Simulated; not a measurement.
# RbGaI4: results and run times by method

The system is a crystal of composition RbGaI4. A relaxation of cell and atoms at the r²SCAN+rVV10 level (6 atoms, 4×4×4 k mesh) needed 2.4 min, on 2 threads of an AMD EPYC 7R13 (Zen 3). Every run below took under five minutes.

Starting cell: 6 atoms, space group I4/m, edges of 7.076 Å, angles of 107.1°, 107.1° and 114.4°, 45.21 Å³ per atom. Relaxation of cell and atoms, run with an electronic-structure code. Settings: plane waves to 500 eV with PAW; a 4×4×4 k mesh; no spin polarisation. r²SCAN+rVV10 took 2.4 min on 2 threads of an AMD EPYC 7R13 (Zen 3). Result: relaxed volume 43.49 Å³/atom, gap 1.32 eV.

Starting cell: 6 atoms, space group I4, edges of 7.465 Å, angles of 98.9°, 98.9° and 133.7°, 46.09 Å³ per atom. Relaxation of cell and atoms, run with an electronic-structure code. Further output: fields on a grid. Settings: plane waves to 420 eV with PAW; a 4×4×4 k mesh; no spin polarisation. PBEsol took 2.3 min on 2 threads of an AMD EPYC 7R13 (Zen 3). Result: relaxed volume 45.21 Å³/atom, gap 0.92 eV.

The r²SCAN+rVV10 run was launched with `dft run input.yaml --threads 2 --pin off --max-ram 20275MiB --backend cpu --events-out ev --progress --plain --runs-dir out`.

Each time is the wall time of a single run on a host shared with other jobs, which makes it rough. The times of the program are those of a development build of December 2026. Gaps are read on the k mesh, which can miss the band edges. The results hold for the settings shown, and need not be converged.
